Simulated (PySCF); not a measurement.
# C6H14Si at 2 levels of theory: results, times and hardware

C6H14Si (SMILES CC1CC[SiH](C)C1) has 21 atoms, and is taken here as neutral and with spin multiplicity 1. An NMR calculation at the PBE0/pcSseg-1 level (196 basis functions) took 20 s in PySCF, on 1 thread of an AMD EPYC 9R45 (Zen 5).

Neighbour distances: Si–C 1.90 to 1.91 Å, C–C 1.52 to 1.53 Å, Si–H 1.47 Å, C–H 1.09 to 1.10 Å. NMR calculations, computed with PySCF 2.14.0 (with in-house routines). Settings: density fitting. Each run used 1 thread of an AMD EPYC 9R45 (Zen 5).

| Method | Basis | Mean C shielding (ppm) | Mean H shielding (ppm) | HOMO–LUMO gap (eV) | Wall time | Notes |
| --- | --- | --- | --- | --- | --- | --- |
| LC-ωPBE | ANO-RCC-VDZP (172 functions) | 174.0 | 30.76 | 12.50 | 1.9 min |  |
| PBE0 | pcSseg-1 (196 functions) | 163.6 | 30.61 | 9.15 | 20 s | also field gradients |

No cost ratio is given, since the runs differ in settings.

Each time is the wall time of a single run on a shared host, where other jobs can slow it. The results hold for the settings shown, and need not be converged.
